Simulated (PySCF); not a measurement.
# Timings for C2H9GeO2: M06 and ωB97X

C2H9GeO2 (SMILES C[O][GeH3-][O]C) has 14 atoms, and is taken here with a charge of −1 and with spin multiplicity 1. A run at the ωB97X-D3(BJ)/ma-def2-SVP level (153 basis functions) finished in 8.2 s in PySCF, on 1 thread of an Arm Neoverse V1. Every run below took under ten seconds.

Neighbour distances: Ge–O 1.97 Å, C–O 1.36 Å, Ge–H 1.54 to 1.57 Å, C–H 1.11 to 1.12 Å. Single points, run with PySCF 2.14.0 (with in-house routines). Settings: density fitting. Hardware for each run: 1 thread of an Arm Neoverse V1.

| Method | Basis | Energy (hartree) | HOMO–LUMO gap (eV) | Wall time | Notes |
| --- | --- | --- | --- | --- | --- |
| M06 | def2-SV(P) (106 functions) | −2308.51560 | 7.99 | 8.6 s | continuum solvent, chloroform |
| ωB97X-D3(BJ) | ma-def2-SVP (153 functions) | −2308.71567 | 9.18 | 8.2 s |  |

No ratio is drawn from the two times, since the runs differ in settings.

Times are wall-clock times, each measured once on a host shared with other jobs, which makes it rough. The results hold for the settings shown, and need not be converged.
